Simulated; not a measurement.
# Timings for C2H5FOS: LDA, CCSD(T) and more

C2H5FOS (SMILES FCOCS) has 10 atoms, and is taken here as neutral and with spin multiplicity 1. A run at the CCSD(T)/def2-TZVPP level (236 basis functions) finished in 65 s, on 4 threads of an Intel Xeon Platinum 8375C (Ice Lake). Every run below took under five minutes.

Neighbour distances include: C–S 1.79 Å, C–F 1.38 Å, C–O 1.37 to 1.41 Å, S–H 1.34 Å. Single points, run with an electronic-structure code. Each run used 4 threads of an Intel Xeon Platinum 8375C (Ice Lake).

| Method | Basis | Energy (hartree) | Correlation energy (hartree) | HOMO–LUMO gap (eV) | Dipole (D) | Wall time | Notes |
| --- | --- | --- | --- | --- | --- | --- | --- |
| LDA | def2-TZVPP (236 functions) | −649.30555 | – | 5.46 | – | 0.90 s |  |
| revPBE-D4 | def2-TZVPP (236 functions) | −652.44885 | – | 5.52 | – | 1.4 s |  |
| B97M-V | def2-TZVPP (236 functions) | −652.41959 | – | 6.08 | – | 4.6 s |  |
| r²SCAN-D4 | def2-TZVPP (236 functions) | −652.42972 | – | 6.14 | 0.89 | 2.8 s | also forces |
| CAM-B3LYP-D4 | def2-TZVPP (236 functions) | −652.50991 | – | 10.08 | – | 2.4 s |  |
| HSE06-D4 | def2-TZVPP (236 functions) | −652.15887 | – | 6.94 | – | 2.2 s |  |
| PBE0-D4 | def2-TZVPP (236 functions) | −652.17858 | – | 7.73 | – | 1.9 s |  |
| PBE-QIDH | def2-TZVPP (236 functions) | −652.05358 | – | – | – | 3.5 s | 9 frozen orbitals |
| MP2 | def2-QZVPP (448 functions) | −651.68710 | −1.08374 | – | – | 15 s | 9 frozen orbitals |
| RPA@PBE | def2-TZVPP (236 functions) | −652.11840 | −1.60048 | – | – | 3.3 s | 9 frozen orbitals |
| CCSD(T) | def2-TZVPP (236 functions) | −651.66065 | −1.08024 | – | – | 65 s | 9 frozen orbitals |

With matching settings and hardware, PBE-QIDH/def2-TZVPP took about 2.6 times as long as revPBE-D4/def2-TZVPP, RPA@PBE/def2-TZVPP about 2.4 times and CCSD(T)/def2-TZVPP about 48 times. No ratio to revPBE-D4/def2-TZVPP is drawn for r²SCAN-D4/def2-TZVPP or MP2/def2-QZVPP, since the runs differ in settings.

Times are wall-clock times, each measured once on a shared host, where other jobs can slow it. The times of the program are those of a development build of December 2026. Unless noted, its times include a search for a lower state from other starts. Results belong to these settings; their convergence is not shown here.
